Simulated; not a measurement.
# What PBE and r²SCAN cost for YCl2

The system is a sheet of composition YCl2. A run at the r²SCAN level (3 atoms, 12×12×1 k mesh) finished in 31 s, on 1 thread of an AMD EPYC 9R45 (Zen 5). Every run below took under a minute.

Cell: 3 atoms, edges of 3.746, 3.746 and 29.608 Å, angles of 90°, 90° and 120°. Single points with forces, stress, bands on a path, DOS, Bader charges and populations, run with an electronic-structure code. Settings: a 12×12×1 k mesh; no spin polarisation. Each run used 1 thread of an AMD EPYC 9R45 (Zen 5).
- LDA (plane waves to 420 eV with PAW): 20 s; no gap, largest force 0.497 eV/Å
- PBE (plane waves to 420 eV with PAW; also fields on a grid): 21 s; no gap, largest force 0.001 eV/Å
- r²SCAN (plane waves to 500 eV with PAW; also fields on a grid): 31 s; no gap, largest force 0.094 eV/Å

No ratio to PBE is drawn for r²SCAN, since the runs differ in settings.

The r²SCAN run was launched with `dft run input.yaml --threads 1 --pin off --max-ram 2048MiB --backend cpu --events-out ev --progress --plain --runs-dir out`.

Each time is the wall time of a single run on a host shared with other jobs, which makes it rough. The program was a development build of December 2026, and later builds may differ in speed. Results belong to these settings; their convergence is not shown here.
